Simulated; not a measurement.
Ga3Al4 at 2 levels of theory: results, times and hardware

The system is a crystal of composition Ga3Al4. A run at the r²SCAN level (7 atoms, 12×12×12 k mesh) took 45 s, on 1 thread of an Intel Xeon 6975P-C (Granite Rapids). Every run below took under five minutes.

Cell: 7 atoms, space group R-3m, edges of 16.721 Å, angles of 10°, 17.46 Å³ per atom. Single points with forces and stress, computed with an electronic-structure code. Settings: a 12×12×12 k mesh; no spin polarisation. Each run used 1 thread of an Intel Xeon 6975P-C (Granite Rapids).

Method  Basis        Gap (eV)  Pressure (GPa)  Largest force (eV/Å)  Wall time  Notes
PBE     PAW, 420 eV  none      0.0             0.001                 1.8 min    also bands on a path, DOS, Bader charges, populations and fields on a grid
r²SCAN  PAW, 500 eV  none      −3.2            0.038                 45 s

No ratio is drawn from the two times, since the runs differ in settings.

The r²SCAN run was launched with:
    dft run input.yaml --threads 1 --pin off --max-ram 2560MiB --backend cpu --events-out ev --progress --plain --runs-dir out

Each time is the wall time of a single run on a host shared with other jobs, which makes it rough. The program was a development build of December 2026, and later builds may differ in speed. The results hold for the settings shown, and need not be converged.
